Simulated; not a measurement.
# Timings for SiH4OBr: PBE, CCSD(T) and more

SiH4OBr (SMILES O[SiH3].[Br-]) has 7 atoms, and is taken here with a charge of −1 and with spin multiplicity 1. A run at the CCSD(T)/def2-TZVPPD level (213 basis functions) finished in 87 s, on 4 threads of an Arm Neoverse V1. Every run below took under five minutes.

Neighbour distances: Si–O 1.72 Å, Si–H 1.48 to 1.49 Å, O–H 0.96 Å. No bond of normal length joins Br and SiH4O, which come within 2.90 Å. Single points, computed with an electronic-structure code. Hardware for each run: 4 threads of an Arm Neoverse V1.

| Method | Basis | Energy (hartree) | Correlation energy (hartree) | HOMO–LUMO gap (eV) | Wall time | Notes |
| --- | --- | --- | --- | --- | --- | --- |
| BLYP-D4 | def2-TZVPPD (213 functions) | −2941.46366 | – | – | 1.9 s |  |
| PBE-D4 | def2-TZVPPD (213 functions) | −2940.82876 | – | – | 1.6 s |  |
| B97M-V | def2-TZVPPD (213 functions) | −2940.88770 | – | – | 6.5 s |  |
| r²SCAN-D4 | def2-TZVPPD (213 functions) | −2941.37086 | – | – | 3.1 s |  |
| HF | STO-3G (36 functions) | −2906.31736 | – | – | 0.10 s |  |
| B3LYP-D4 | def2-TZVPPD (213 functions) | −2941.51739 | – | – | 2.2 s |  |
| HSE06-D4 | def2-TZVPPD (213 functions) | −2940.94254 | – | – | 3.1 s |  |
| PBE0-D4 | def2-TZVPPD (213 functions) | −2940.94892 | – | 5.05 | 2.4 s |  |
| B2PLYP | def2-TZVPPD (213 functions) | −2940.89746 | – | – | 3.8 s | 15 frozen orbitals |
| MP2 | def2-QZVPPD (372 functions) | −2939.78573 | −1.02561 | – | 16 s | 15 frozen orbitals |
| CCSD(T) | def2-TZVPPD (213 functions) | −2939.42788 | −0.72893 | – | 87 s | 15 frozen orbitals |

On like hardware and at like settings, PBE0-D4/def2-TZVPPD took about 1.5 times as long as PBE-D4/def2-TZVPPD, B2PLYP/def2-TZVPPD about 2.3 times and CCSD(T)/def2-TZVPPD about 54 times. No ratio to PBE-D4/def2-TZVPPD is drawn for MP2/def2-QZVPPD, since the runs differ in settings.

The CCSD(T)/def2-TZVPPD run was launched with `dft run in.yaml --threads 4 --pin off --events-out ev --progress --plain --max-ram 9574MiB`.

Each time is the wall time of a single run on a host shared with other jobs, which makes it rough. The program was a development build of December 2026, and later builds may differ in speed. Unless noted, its times include a search for a lower state from other starts. Results belong to these settings; their convergence is not shown here.
